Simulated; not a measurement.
# C6H3FN2: results and run times by method

C6H3FN2 (SMILES N#Cc1ncccc1F) has 12 atoms, and is taken here as neutral and with spin multiplicity 1. A run at the r²SCAN-D4/def2-SVP level (141 basis functions) took 2.5 s, on 2 threads of an Intel Xeon Platinum 8488C (Sapphire Rapids). Every run below took under ten seconds.

Neighbour distances: C–F 1.34 Å, C–N 1.14 to 1.33 Å, C–C 1.38 to 1.42 Å, C–H 1.08 Å. Single points, computed with an electronic-structure code. Hardware for each run: 2 threads of an Intel Xeon Platinum 8488C (Sapphire Rapids).
- r²SCAN-D4 (def2-SVP, 141 functions; no search from other starts): 2.5 s; energy −439.19369 hartree, HOMO–LUMO gap 4.20 eV
- HF (STO-3G, 48 functions): 0.47 s; energy −431.63975 hartree

No cost ratio is given, since the runs differ in settings.

The r²SCAN-D4/def2-SVP run was launched with `dft run input.yaml --threads 2 --pin off --max-ram 5220MiB --events-out events.jsonl --progress --plain --runs-dir runs`.

Each time is the wall time of a single run on a shared host, where other jobs can slow it. The times of the program are those of a development build of December 2026. Unless noted, its times include a search for a lower state from other starts. The results hold for the settings shown, and need not be converged.
